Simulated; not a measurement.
# BaF2: results and run times by method

The system is a crystal of composition BaF2. A relaxation of cell and atoms at the r²SCAN level (6 atoms, 4×4×4 k mesh) needed 85 s, on 1 thread of a virtual AMD Turin (Zen 5).

Starting cell: 6 atoms, space group P4/nmm, edges of 4.238, 4.238 and 6.467 Å, angles of 90°, 19.36 Å³ per atom. Relaxations of cell and atoms, run with an electronic-structure code. Settings: a 4×4×4 k mesh; no spin polarisation.
- PBE (plane waves to 420 eV with PAW): 41 s on 1 thread of an Intel Xeon Platinum 8488C (Sapphire Rapids); relaxed volume 18.85 Å³/atom, gap 6.52 eV
- r²SCAN (plane waves to 500 eV with PAW): 85 s on 1 thread of a virtual AMD Turin (Zen 5); relaxed volume 18.08 Å³/atom, gap 7.03 eV

No cost ratio is given, since the runs differ in hardware and settings.

The r²SCAN run was launched with `dft run input.yaml --threads 1 --pin off --max-ram 3072MiB --backend cpu --events-out ev --progress --plain --runs-dir out`.

Times are wall-clock times, each measured once on a shared host, where other jobs can slow it. The times of the program are those of a development build of December 2026. Gaps are read on the k mesh, which can miss the band edges. The results hold for the settings shown, and need not be converged.
